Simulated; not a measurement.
# How long does CCSD(T) take for AlSiNH3Cl?

AlSiNH3Cl has 7 atoms, and is taken here as neutral and with spin multiplicity 1. A run at the CCSD(T)/def2-TZVP level (160 basis functions) needed 8.4 s, on 2 threads of an Intel Xeon 6975P-C (Granite Rapids). Every run below took under ten seconds.

Neighbour distances include: Al–Cl 2.12 Å, Al–Si 2.67 Å, Si–N 1.70 Å, Al–N 1.85 Å. Single points, computed with an electronic-structure code. Each one ran with 2 threads of an Intel Xeon 6975P-C (Granite Rapids).

| Method | Basis | Energy (hartree) | Correlation energy (hartree) | HOMO–LUMO gap (eV) | Dipole (D) | Wall time | Notes |
| --- | --- | --- | --- | --- | --- | --- | --- |
| PBE0 | def2-TZVPD (196 functions) | −1048.37313 | – | 5.23 | 3.15 | 3.3 s | also forces |
| CCSD(T) | def2-TZVP (160 functions) | −1047.33743 | −0.64049 | – | – | 8.4 s | 16 frozen orbitals |

No cost ratio is given, since the runs differ in settings.

The CCSD(T)/def2-TZVP run was launched with `dft run input.yaml --threads 2 --pin off --max-ram 4350MiB --events-out events.jsonl --progress --plain --runs-dir runs`.

Times are wall-clock times, each measured once on a shared host, where other jobs can slow it. The program was a development build of December 2026, and later builds may differ in speed. Unless noted, its times include a search for a lower state from other starts. The results hold for the settings shown, and need not be converged.
